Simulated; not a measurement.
# BiTe3 at 2 levels of theory: results, times and hardware

The system is a crystal of composition BiTe3. A run at the r²SCAN level (4 atoms, 6×6×12 k mesh) needed 84 s, on 1 thread of an Arm Neoverse N1. Every run below took under five minutes.

Cell: 4 atoms, space group P4/mmm, edges of 6.425, 6.425 and 3.246 Å, angles of 90°, 33.50 Å³ per atom. Single points with forces and stress, computed with an electronic-structure code. Settings: a 6×6×12 k mesh; no spin polarisation. Each run used 1 thread of an Arm Neoverse N1.

| Method | Basis | Gap (eV) | Pressure (GPa) | Wall time | Notes |
| --- | --- | --- | --- | --- | --- |
| PBE | PAW, 420 eV | none | 0.0 | 2.6 min | also bands on a path, DOS, Bader charges and populations |
| r²SCAN | PAW, 500 eV | none | −0.7 | 84 s |  |

No ratio is drawn from the two times, since the runs differ in settings.

The r²SCAN run was launched with `dft run input.yaml --threads 1 --pin off --max-ram 2560MiB --backend cpu --events-out ev --progress --plain --runs-dir out`.

Each time is the wall time of a single run on a host shared with other jobs, which makes it rough. The times of the program are those of a development build of December 2026. Results belong to these settings; their convergence is not shown here.
